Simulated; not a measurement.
# What PBE and PBE0 cost for C4H10F3InO

C4H10F3InO has 19 atoms, and is taken here with a charge of +1 and with spin multiplicity 2. A run at the PBE0-D4/def2-TZVP level (358 basis functions) needed 2.8 s, on one NVIDIA H100 GPU and 2 threads of an AMD EPYC 7R13 (Zen 3), building on an earlier run. Every run below took under ten seconds.

Neighbour distances include: In–F 1.93 to 2.23 Å, In–O 2.31 Å, C–O 1.40 to 1.50 Å, C–C 1.49 to 1.51 Å. Single points, run with an electronic-structure code. Settings: def2-TZVP (358 functions); unrestricted; no search from other starts; core potential; started from an earlier run. Each run used one NVIDIA H100 GPU and 2 threads of an AMD EPYC 7R13 (Zen 3).
- PBE-D4: 2.4 s; energy −722.74235 hartree
- PBE0-D4: 2.8 s; energy −722.75074 hartree

No cost ratio is given, because of a start from an earlier run.

The PBE0-D4 run was launched with `dft run in.yaml --threads 2 --pin off --events-out ev --progress --plain --max-ram 31744MiB --backend cuda --devices 0, --max-vram 18GiB`.

Each time is the wall time of a single run on a host shared with other jobs, which makes it rough. Other jobs may have used the GPU too. The program was a development build of December 2026, and later builds may differ in speed. Results belong to these settings; their convergence is not shown here.
